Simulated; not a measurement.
# The cost of calculations on GeO2

The system is a periodic cell of composition GeO2. A run at the HSE06 level (24 atoms, 1×1×1 shifted k mesh) took 41 s, on one NVIDIA H100 GPU and 2 threads of an AMD EPYC 7R13 (Zen 3).

Cell: 24 atoms, space group P4_2/mnm, edges of 6.345, 6.345 and 5.810 Å, angles of 90°, 9.75 Å³ per atom. Single points with forces, computed with an electronic-structure code. Settings: a 1×1×1 shifted k mesh; no spin polarisation. Each run used one NVIDIA H100 GPU and 2 threads of an AMD EPYC 7R13 (Zen 3).

| Method | Basis | Gap (eV) | Pressure (GPa) | Largest force (eV/Å) | Wall time | Notes |
| --- | --- | --- | --- | --- | --- | --- |
| LDA | PAW, 420 eV | 3.39 | −13.7 | 0.183 | 4.8 s | also stress |
| PBE | PAW, 420 eV | 3.51 | – | 0.039 | 13 s |  |
| r²SCAN | PAW, 500 eV | 4.19 | −10.7 | 0.120 | 15 s | also stress |
| HSE06 | PAW, 420 eV | 5.54 | −11.8 | 0.208 | 41 s | also stress |

No ratio to PBE is drawn for r²SCAN or HSE06, since the runs differ in settings. The gap is 2.03 eV wider with HSE06 than with PBE.

Times are wall-clock times, each measured once on a host shared with other jobs, which makes it rough. Other jobs may have used the GPU too. The times of the program are those of a development build of December 2026. Gaps are read on the k mesh, which can miss the band edges. The 1×1×1 mesh is coarse, and a denser one would cost more. Results belong to these settings; their convergence is not shown here.
